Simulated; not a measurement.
# Timings for ZnGa32As32: PBEsol and HSE06

The system is a supercell of composition ZnGa32As32 with a charge of +1 per cell. A run at the HSE06 level (65 atoms, 1×1×1 shifted k mesh) needed 2.2 min, on one NVIDIA GB300 GPU and 8 threads of an Arm Neoverse V2. Every run below took under five minutes.

Cell: 65 atoms, edges of 11.320 Å, angles of 90°, 22.32 Å³ per atom. Single point with forces, populations and analysis of states, computed with an electronic-structure code. Settings: plane waves to 420 eV with PAW; a 1×1×1 shifted k mesh; spin-polarised; symmetry off. HSE06 took 2.2 min on one NVIDIA GB300 GPU and 8 threads of an Arm Neoverse V2. Result: largest force 0.061 eV/Å.

At one k point in this cell, the results of HSE06 may be off.

Starting cell: 65 atoms, edges of 11.320 Å, angles of 90°, 22.32 Å³ per atom. Its atoms' positions may differ from those above. Relaxation of the atoms, run with an electronic-structure code. Further output: populations. Settings: plane waves to 420 eV with PAW; a 1×1×1 shifted k mesh; spin-polarised; symmetry off. PBEsol took 16 s on one NVIDIA GB300 GPU and 8 threads of an Arm Neoverse V2. Result: gap 0.11 eV, net moment 0.99 μB.

The HSE06 run was launched with `dft run in.yaml --threads 8 --pin off --max-ram 118750MiB --runs-dir r --events-out ev --progress --plain --backend cuda --devices 0,`.

Each time is the wall time of a single run on a shared host, where other jobs can slow it. Other jobs may have used the GPU too. The program was a development build of December 2026, and later builds may differ in speed. With spin, its times can include a search for a lower state. Gaps lie between the cell's highest filled and lowest empty level on the k mesh. The results hold for the settings shown, and need not be converged.
